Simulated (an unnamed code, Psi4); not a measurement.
AlNH2F: results and run times by method

AlNH2F (SMILES [NH2][Al][F]) has 5 atoms, and is taken here as neutral and with spin multiplicity 2. A run at the CCSD(T)/def2-TZVP level (111 basis functions) needed 99 s in the unnamed code, on 1 thread of an Arm Neoverse V1.

Neighbour distances: Al–F 1.66 Å, Al–N 1.77 Å, N–H 1.01 Å. Single points, computed with the unnamed code. Settings: unrestricted. Each run used 1 thread of an Arm Neoverse V1.

Method    Basis                      Energy (hartree)  Correlation energy (hartree)  Wall time  Notes
PBE       STO-3G (21 functions)      −392.78996        –                             1.9 s
revPBE    STO-3G (21 functions)      −393.00481        –                             1.9 s
r²SCAN    STO-3G (21 functions)      −393.03106        –                             5.7 s
HF        STO-3G (21 functions)      −391.95853        –                             0.14 s
B3LYP     STO-3G (21 functions)      −393.10001        –                             2.2 s
PBE0      STO-3G (21 functions)      −392.85676        –                             2.1 s
ωB97M-V   STO-3G (21 functions)      −393.12546        –                             28 s
B2PLYP    STO-3G (21 functions)      −392.77934        –                             2.8 s      7 frozen orbitals
MP2       STO-3G (21 functions)      −392.03502        −0.07648                      0.16 s     7 frozen orbitals
RPA@PBE   STO-3G (21 functions)      −392.12025        −0.19864                      2.5 s      7 frozen orbitals
CCSD(T)   STO-3G (21 functions)      −392.05967        −0.10113                      0.30 s     7 frozen orbitals
CCSD(T)   def2-TZVP (111 functions)  −397.68001        −0.54401                      99 s       7 frozen orbitals
CCSDT     STO-3G (21 functions)      −392.06030        −0.10176                      1.4 s      7 frozen orbitals
CCSDT(Q)  STO-3G (21 functions)      −392.06054        −0.10201                      1.9 s      7 frozen orbitals
CCSDTQ    STO-3G (21 functions)      −392.06039        −0.10185                      93 s       7 frozen orbitals
full CI   STO-3G (21 functions)      −392.06035        –                             69 s       7 frozen orbitals

No ratio to PBE/STO-3G is drawn for the higher levels, because of different settings or searches for a lower state. CCSDTQ/STO-3G lies 0.72 millihartree below CCSD(T)/STO-3G.

The geometry is the same as above. Single points, computed with Psi4 1.11. Settings: unrestricted.

Method  Basis                      Energy (hartree)  Correlation energy (hartree)  Dipole (D)  Notes
EDF1    6-31G* (53 functions)      −398.33001        –                             2.17        Cartesian functions
ωB97X   def2-TZVP (111 functions)  −398.33024        –                             2.22        also forces
B2PLYP  def2-TZVP (111 functions)  −398.16751        –                             –           7 frozen orbitals; density fitting for correlation
MP2     6-311+G* (80 functions)    −397.52967        −0.42938                      –           7 frozen orbitals; fitted SCF
MP3     def2-SVPD (83 functions)   −397.32033        −0.45046                      –           no frozen orbitals; Cholesky decomposition

No ratio to EDF1/6-31G* is drawn for the higher levels, since the runs differ in hardware or settings.

The CCSD(T)/def2-TZVP run was launched with:
    dft run job.yaml --threads 1 --pin off --max-ram 2610MiB --events-out events.jsonl --progress --plain --runs-dir runs

Times are wall-clock times, each measured once on a host shared with other jobs, which makes it rough. The times of the unnamed code are those of a development build of December 2026. Unless noted, its times include a search for a lower state from other starts. The results hold for the settings shown, and need not be converged.
